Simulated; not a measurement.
C5H8ClN2: results and run times by method

C5H8ClN2 (SMILES ClCCc1c[nH+]c[nH]1) has 16 atoms, and is taken here with a charge of +1 and with spin multiplicity 1. A run at the CCSD(T)/def2-SVP level (156 basis functions) took 35 s, on 4 threads of an Arm Neoverse V2. Every run below took under a minute.

Neighbour distances include: C–Cl 1.80 Å, C–N 1.33 to 1.38 Å, C–C 1.37 to 1.52 Å, N–H 1.02 to 1.03 Å. Single points, run with an electronic-structure code. Hardware for each run: 4 threads of an Arm Neoverse V2.

Method   Basis                       Energy (hartree)  Correlation energy (hartree)  HOMO–LUMO gap (eV)  Wall time  Notes
PBE0     def2-SVPD (231 functions)   −763.99473        –                             6.86                6.0 s      also forces
MP2      def2-TZVPP (371 functions)  −763.71976        −1.39906                      –                   9.0 s      12 frozen orbitals
CCSD(T)  def2-SVP (156 functions)    −763.05987        −1.23167                      –                   35 s       12 frozen orbitals

No ratio to PBE0/def2-SVPD is drawn for MP2/def2-TZVPP or CCSD(T)/def2-SVP, since the runs differ in settings.

Another geometry was used too. Neighbour distances include: C–Cl 1.80 Å, C–N 1.32 to 1.37 Å, C–C 1.37 to 1.53 Å, N–H 1.01 to 1.03 Å. Single point, computed with an electronic-structure code. Settings: def2-SVP (156 functions); no search from other starts. r²SCAN-D4 took 2.0 s on 4 threads of an Arm Neoverse V2. Result: energy −764.26593 hartree.

The CCSD(T)/def2-SVP run was launched with:
    dft run input.yaml --threads 4 --pin off --max-ram 7830MiB --events-out events.jsonl --progress --plain --runs-dir runs

Each time is the wall time of a single run on a shared host, where other jobs can slow it. The program was a development build of December 2026, and later builds may differ in speed. Unless noted, its times include a search for a lower state from other starts. The results hold for the settings shown, and need not be converged.
